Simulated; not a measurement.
# How long does MP2 take for Ge3Se2?

Ge3Se2 has 5 atoms, and is taken here as neutral and with spin multiplicity 3, which need not be its ground state. A run at the MP2/def2-TZVP level (240 basis functions) needed 24 s, on 4 threads of an Arm Neoverse V2, building on an earlier run.

Neighbour distances: Ge–Se 2.54 Å. Single points, run with an electronic-structure code. Settings: unrestricted; no search from other starts. Each run used 4 threads of an Arm Neoverse V2.
- BLYP-D4 (def2-TZVP, 240 functions; started from an earlier run): 8.5 s; energy −11034.52413 hartree
- PBE-D4 (def2-TZVP, 240 functions; started from an earlier run): 7.5 s; energy −11032.60937 hartree
- r²SCAN-D4 (def2-TZVP, 240 functions; started from an earlier run): 20 s; energy −11034.19093 hartree
- HF (STO-3G, 90 functions): 1.9 s; energy −10902.38768 hartree
- PBE0-D4 (def2-TZVP, 240 functions; started from an earlier run): 18 s; energy −11032.89866 hartree
- MP2 (def2-TZVP, 240 functions; 45 frozen orbitals; started from an earlier run): 24 s; energy −11027.10452 hartree, correlation energy −1.23396 hartree

No ratio to PBE-D4/def2-TZVP is drawn for r²SCAN-D4/def2-TZVP, PBE0-D4/def2-TZVP or MP2/def2-TZVP, because of a start from an earlier run.

The MP2/def2-TZVP run was launched with `dft run in.yaml --threads 4 --pin off --events-out ev --progress --plain --max-ram 4787MiB`.

Times are wall-clock times, each measured once on a host shared with other jobs, which makes it rough. The program was a development build of December 2026, and later builds may differ in speed. Results belong to these settings; their convergence is not shown here.
